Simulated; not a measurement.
# The cost of calculations on Ba4S4

Ba4S4 has 8 atoms, and is taken here as neutral and with spin multiplicity 5, which need not be its ground state. A run at the MP2/def2-TZVP level (308 basis functions) needed 38 s, on 4 threads of an Arm Neoverse V2, building on an earlier run. Every run below took under five minutes.

Neighbour distances: Ba–Ba 3.94 to 5.03 Å, Ba–S 3.00 to 3.06 Å. Single points, run with an electronic-structure code. Settings: def2-TZVP (308 functions); unrestricted; no search from other starts; core potential; started from an earlier run. Each one ran with 4 threads of an Arm Neoverse V2.

| Method | Energy (hartree) | Correlation energy (hartree) | Wall time | Notes |
| --- | --- | --- | --- | --- |
| PBE-D4 | −1694.55362 | – | 18 s |  |
| r²SCAN-D4 | −1695.08766 | – | 47 s |  |
| HSE06-D4 | −1694.55676 | – | 49 s |  |
| LC-ωPBE | −1694.72582 | – | 64 s |  |
| PBE0-D4 | −1694.58933 | – | 34 s |  |
| MP2 | −1692.33524 | −1.34660 | 38 s | 20 frozen orbitals |

No ratio to PBE-D4 is drawn for the higher levels, because of a start from an earlier run.

The MP2 run was launched with `dft run in.yaml --threads 4 --pin off --events-out ev --progress --plain --max-ram 6963MiB`.

Times are wall-clock times, each measured once on a shared host, where other jobs can slow it. The times of the program are those of a development build of December 2026. The results hold for the settings shown, and need not be converged.
